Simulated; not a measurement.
# Si2PNH8: results and run times by method

Si2PNH8 (SMILES [SiH3][N-][PH2+][SiH3]) has 12 atoms, and is taken here as neutral and with spin multiplicity 1. A run at the r²SCAN-D4/def2-SVP level (108 basis functions) took 3.9 s, on 1 thread of an Arm Neoverse V2.

Neighbour distances include: Si–P 2.24 Å, P–N 1.56 Å, Si–N 1.72 Å, P–H 1.40 to 1.42 Å. Single points, run with an electronic-structure code. Hardware for each run: 1 thread of an Arm Neoverse V2.
- r²SCAN-D4 (def2-SVP, 108 functions; no search from other starts): 3.9 s; energy −979.41754 hartree
- HF (STO-3G, 40 functions): 0.27 s; energy −966.39700 hartree

No cost ratio is given, since the runs differ in settings.

The r²SCAN-D4/def2-SVP run was launched with `dft run input.yaml --threads 1 --pin off --max-ram 2610MiB --events-out events.jsonl --progress --plain --runs-dir runs`.

Times are wall-clock times, each measured once on a host shared with other jobs, which makes it rough. The times of the program are those of a development build of December 2026. Unless noted, its times include a search for a lower state from other starts. The results hold for the settings shown, and need not be converged.
